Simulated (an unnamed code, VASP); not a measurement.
# The cost of calculations on Ba8Hf8O25

The system is a supercell of composition Ba8Hf8O25. A run at the HSE06 level (41 atoms, 1×1×1 shifted k mesh) finished in 15 min in VASP, with 1 MPI rank on an AMD EPYC (Zen 5).

Cell: 41 atoms, edges of 8.315 Å, angles of 90°, 14.02 Å³ per atom. Single points with forces and stress, computed with VASP 6.6.1. Settings: plane waves to 520 eV with PAW (Ba_sv, Hf_pv, O); a 1×1×1 shifted k mesh; no spin polarisation; symmetry off. Hardware for each run: 1 MPI rank on an AMD EPYC (Zen 5).

| Method | Gap (eV) | Pressure (GPa) | Largest force (eV/Å) | Wall time | Notes |
| --- | --- | --- | --- | --- | --- |
| PBEsol | 3.94 | 1.4 | 0.133 | 3.1 min |  |
| HSE06 | 5.75 | 2.3 | 0.472 | 15 min | PRECFOCK = Fast; also fields on a grid |

No ratio is drawn from the two times, since the runs differ in settings. The gap is 1.81 eV wider with HSE06 than with PBEsol. The time of HSE06 includes a first step with PBE, which took 3.0 min.

Cell: 41 atoms, edges of 8.315 Å, angles of 90°, 14.02 Å³ per atom. Its atoms' positions may differ from those above. Single point with forces, populations and analysis of states, computed with the unnamed code. Settings: plane waves to 420 eV with PAW; a 1×1×1 shifted k mesh; no spin polarisation; symmetry off. HSE06 result: gap 5.82 eV, largest force 0.620 eV/Å.

The forces show that the atoms are well away from equilibrium.

Each step of the HSE06 (VASP) run was launched with `mpirun -np 1 vasp_std > vasp.out`.

Each time is the wall time of a single run on a host shared with other jobs, which makes it rough. Gaps lie between the cell's highest filled and lowest empty level on the k mesh. The 1×1×1 mesh is coarse, and a denser one would cost more. Results belong to these settings; their convergence is not shown here.
